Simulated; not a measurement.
# GdCu2: results and run times by method

The system is a crystal of composition GdCu2. A relaxation of cell and atoms at the r²SCAN level (6 atoms, 8×8×8 k mesh) finished in 5.5 min, on 8 threads of an Arm Neoverse V2. Every run below took under ten minutes.

Starting cell: 6 atoms, space group Imma, edges of 5.468 Å, angles of 133.5°, 101.7° and 96.3°, 18.13 Å³ per atom. Relaxations of cell and atoms, computed with an electronic-structure code. Further output: populations. Settings: an 8×8×8 k mesh; spin-polarised.
- PBE (plane waves to 420 eV with PAW; also fields on a grid): 2.2 min on 8 threads of an Arm Neoverse V1; relaxed volume 18.44 Å³/atom, no gap, net moment 14.35 μB
- PBEsol (plane waves to 420 eV with PAW): 2.5 min on 8 threads of an Arm Neoverse V1; relaxed volume 17.35 Å³/atom, no gap, net moment 14.33 μB
- r²SCAN (plane waves to 500 eV with PAW; also fields on a grid): 5.5 min on 8 threads of an Arm Neoverse V2; relaxed volume 17.92 Å³/atom, no gap, net moment 14.87 μB

No ratio to PBE is drawn for r²SCAN, since the runs differ in hardware and settings.

The r²SCAN run was launched with `dft run input.yaml --threads 8 --pin off --max-ram 14336MiB --backend cpu --events-out ev --progress --plain --runs-dir out`.

Each time is the wall time of a single run on a shared host, where other jobs can slow it. The times of the program are those of a development build of December 2026. Some runs may not have reached the lowest state. The results hold for the settings shown, and need not be converged.
